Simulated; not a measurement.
# Hf3Si3: results and run times by method

Hf3Si3 has 6 atoms, and is taken here as neutral and with spin multiplicity 1. A run at the CCSD(T)/def2-SVP level (150 basis functions) needed 64 s, on 4 threads of an Arm Neoverse V2, building on an earlier run.

Neighbour distances: Hf–Hf 2.76 to 3.24 Å, Hf–Si 2.52 to 2.72 Å, Si–Si 2.57 Å. Single points, run with an electronic-structure code. Settings: no search from other starts; core potential; started from an earlier run. Hardware for each run: 4 threads of an Arm Neoverse V2.

| Method | Basis | Energy (hartree) | Correlation energy (hartree) | HOMO–LUMO gap (eV) | Wall time | Notes |
| --- | --- | --- | --- | --- | --- | --- |
| PBE-D4 | def2-TZVP (231 functions) | −1012.12243 | – | 0.34 | 4.4 s |  |
| r²SCAN-D4 | def2-TZVP (231 functions) | −1012.43709 | – | 0.56 | 11 s |  |
| PBE0-D4 | def2-TZVP (231 functions) | −1012.05891 | – | 1.84 | 9.0 s |  |
| r²SCANh-D4 | def2-TZVP (231 functions) | −1012.37076 | – | 1.13 | 16 s |  |
| MP2 | def2-TZVP (231 functions) | −1010.36515 | −1.37652 | – | 7.0 s | 15 frozen orbitals |
| RPA@PBE | def2-TZVP (231 functions) | −1010.77233 | −1.88727 | – | 25 s | 15 frozen orbitals |
| CCSD(T) | def2-SVP (150 functions) | −1009.75561 | −1.11437 | – | 64 s | 15 frozen orbitals |

No ratio to PBE-D4/def2-TZVP is drawn for the higher levels, because of different settings or a start from an earlier run.

The CCSD(T)/def2-SVP run was launched with `dft run in.yaml --threads 4 --pin off --events-out ev --progress --plain --max-ram 4787MiB`.

Times are wall-clock times, each measured once on a shared host, where other jobs can slow it. The program was a development build of December 2026, and later builds may differ in speed. Results belong to these settings; their convergence is not shown here.
